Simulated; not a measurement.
# The cost of calculations on CH8Si2

CH8Si2 has 11 atoms, and is taken here as neutral and with spin multiplicity 1. A run at the r²SCAN-D4/def2-SVP level (90 basis functions) needed 1.5 s, on 2 threads of an Arm Neoverse V1. Every run below took under ten seconds.

Neighbour distances: Si–C 1.76 to 1.87 Å, Si–H 1.46 to 1.47 Å, C–H 1.09 Å. No bond of normal length joins CH6Si2, H and H, which come within 0.78 Å. Single points, computed with an electronic-structure code. Each one ran with 2 threads of an Arm Neoverse V1.

| Method | Basis | Energy (hartree) | Wall time | Notes |
| --- | --- | --- | --- | --- |
| r²SCAN-D4 | def2-SVP (90 functions) | −621.50971 | 1.5 s | no search from other starts |
| HF | STO-3G (31 functions) | −613.11196 | 0.12 s |  |

No ratio is drawn from the two times, since the runs differ in settings.

The r²SCAN-D4/def2-SVP run was launched with `dft run input.yaml --threads 2 --pin off --max-ram 4350MiB --events-out events.jsonl --progress --plain --runs-dir runs`.

Each time is the wall time of a single run on a host shared with other jobs, which makes it rough. The program was a development build of December 2026, and later builds may differ in speed. Unless noted, its times include a search for a lower state from other starts. Results belong to these settings; their convergence is not shown here.
